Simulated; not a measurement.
# The cost of calculations on B3S3F3

B3S3F3 has 9 atoms, and is taken here as neutral and with spin multiplicity 1. A run at the CCSD(T)/def2-SVP level (138 basis functions) took 23 s, on 4 threads of an Arm Neoverse V1, building on an earlier run. Every run below took under a minute.

Neighbour distances: B–S 1.82 Å, B–F 1.34 Å. Single points, run with an electronic-structure code. Settings: no search from other starts; started from an earlier run. Hardware for each run: 4 threads of an Arm Neoverse V1.

| Method | Basis | Energy (hartree) | Correlation energy (hartree) | HOMO–LUMO gap (eV) | Wall time | Notes |
| --- | --- | --- | --- | --- | --- | --- |
| LDA | def2-TZVP (297 functions) | −1562.41236 | – | 4.82 | 2.2 s |  |
| PBE-D4 | def2-TZVP (297 functions) | −1568.31221 | – | 4.93 | 3.6 s |  |
| r²SCAN-D4 | def2-TZVP (297 functions) | −1568.96455 | – | 5.50 | 7.5 s |  |
| HF | def2-TZVP (297 functions) | −1565.50813 | – | 13.41 | 5.5 s |  |
| B3LYP-D4 | def2-TZVP (297 functions) | −1569.27566 | – | 6.59 | 6.5 s |  |
| PBE0-D4 | def2-TZVP (297 functions) | −1568.41449 | – | 7.01 | 10 s | also forces |
| MP2 | def2-TZVP (297 functions) | −1567.02042 | −1.51228 | – | 7.0 s | 21 frozen orbitals |
| RPA@PBE | def2-TZVP (297 functions) | −1567.75815 | −2.36647 | – | 11 s | 21 frozen orbitals |
| CCSD(T) | def2-SVP (138 functions) | −1565.88268 | −1.23951 | – | 23 s | 21 frozen orbitals |

No ratio to PBE-D4/def2-TZVP is drawn for the higher levels, because of different settings or a start from an earlier run.

The CCSD(T)/def2-SVP run was launched with `dft run in.yaml --threads 4 --pin off --events-out ev --progress --plain --max-ram 4787MiB`.

Times are wall-clock times, each measured once on a host shared with other jobs, which makes it rough. The program was a development build of December 2026, and later builds may differ in speed. Results belong to these settings; their convergence is not shown here.
